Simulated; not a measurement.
# HfSi at 12 levels of theory: results, times and hardware

HfSi has 2 atoms, and is taken here as neutral and with spin multiplicity 5, which need not be its ground state. A run at the CCSDT(Q)/def2-TZVPP level (98 basis functions) finished in 47 s, on one NVIDIA H100 GPU and 2 threads of an AMD EPYC 7R13 (Zen 3). Every run below took under five minutes.

Neighbour distances: Hf–Si 2.40 Å. Single points, computed with an electronic-structure code. Settings: core potential.

| Method | Basis | Energy (hartree) | Correlation energy (hartree) | Wall time | Hardware | Notes |
| --- | --- | --- | --- | --- | --- | --- |
| PBE | def2-TZVPP (98 functions) | −337.19932 | – | 25 s | 1 × NVIDIA H100 + 2 threads, AMD EPYC 7R13 (Zen 3) | unrestricted |
| B97M-V | def2-TZVPP (98 functions) | −337.25219 | – | 53 s | 1 × NVIDIA H100 + 2 threads, AMD EPYC 7R13 (Zen 3) | unrestricted |
| r²SCAN | def2-TZVPP (98 functions) | −337.31512 | – | 29 s | 1 × NVIDIA H100 + 2 threads, AMD EPYC 7R13 (Zen 3) | unrestricted |
| HF | def2-TZVPP (98 functions) | −336.26986 | – | 9.5 s | 1 thread, AMD EPYC 7R13 (Zen 3) | unrestricted |
| B3LYP | def2-TZVPP (98 functions) | −337.35419 | – | 24 s | 1 × NVIDIA H100 + 2 threads, AMD EPYC 7R13 (Zen 3) | unrestricted |
| PBE0 | def2-TZVPP (98 functions) | −337.18747 | – | 22 s | 1 × NVIDIA H100 + 2 threads, AMD EPYC 7R13 (Zen 3) | unrestricted |
| ωB97M-V | def2-TZVPP (98 functions) | −337.21322 | – | 21 s | 1 × NVIDIA H100 + 2 threads, AMD EPYC 7R13 (Zen 3) | unrestricted |
| B2PLYP | def2-TZVPP (98 functions) | −337.02418 | – | 23 s | 1 × NVIDIA H100 + 2 threads, AMD EPYC 7R13 (Zen 3) | 9 frozen orbitals; unrestricted |
| RPA@PBE | def2-TZVPP (98 functions) | −336.54839 | −0.31557 | 40 s | 1 × NVIDIA H100 + 2 threads, AMD EPYC 7R13 (Zen 3) | 9 frozen orbitals; unrestricted |
| CCSD(T) | def2-TZVPP (98 functions) | −336.43923 | −0.16937 | 44 s | 1 × NVIDIA H100 + 2 threads, AMD EPYC 7R13 (Zen 3) | 9 frozen orbitals; unrestricted |
| CCSD(T) | def2-QZVPP (151 functions) | −336.45523 | −0.17580 | 16 s | 1 × NVIDIA H100 + 2 threads, AMD EPYC 7R13 (Zen 3) | 9 frozen orbitals; unrestricted |
| CCSDT(Q) | def2-TZVPP (98 functions) | −336.44297 | −0.17310 | 47 s | 1 × NVIDIA H100 + 2 threads, AMD EPYC 7R13 (Zen 3) | 9 frozen orbitals; unrestricted |
| CCSDTQ | def2-SVP (50 functions) | −336.29543 | −0.15591 | 79 s | 1 × NVIDIA H100 + 2 threads, AMD EPYC 7R13 (Zen 3) | 9 frozen orbitals; restricted open-shell |

No ratio to PBE/def2-TZVPP is drawn for the higher levels, because of different settings or searches for a lower state. ⟨S²⟩ of the unrestricted determinant reaches 6.47, against 6.00 for a pure spin state. CCSDT(Q)/def2-TZVPP lies 3.74 millihartree below CCSD(T)/def2-TZVPP. The T1 diagnostic reaches 0.090, so coupled cluster is less dependable here than usual. A busy host probably lengthened several of these runs.

The CCSDT(Q)/def2-TZVPP run was launched with `dft run in.yaml --threads 2 --pin off --events-out ev --progress --plain --max-ram 24576MiB --backend cuda --devices 0, --max-vram 18GiB`.

Times are wall-clock times, each measured once on a host shared with other jobs, which makes it rough. Other jobs may have used the GPU too. The times of the program are those of a development build of December 2026. Unless noted, its times include a search for a lower state from other starts. Results belong to these settings; their convergence is not shown here.
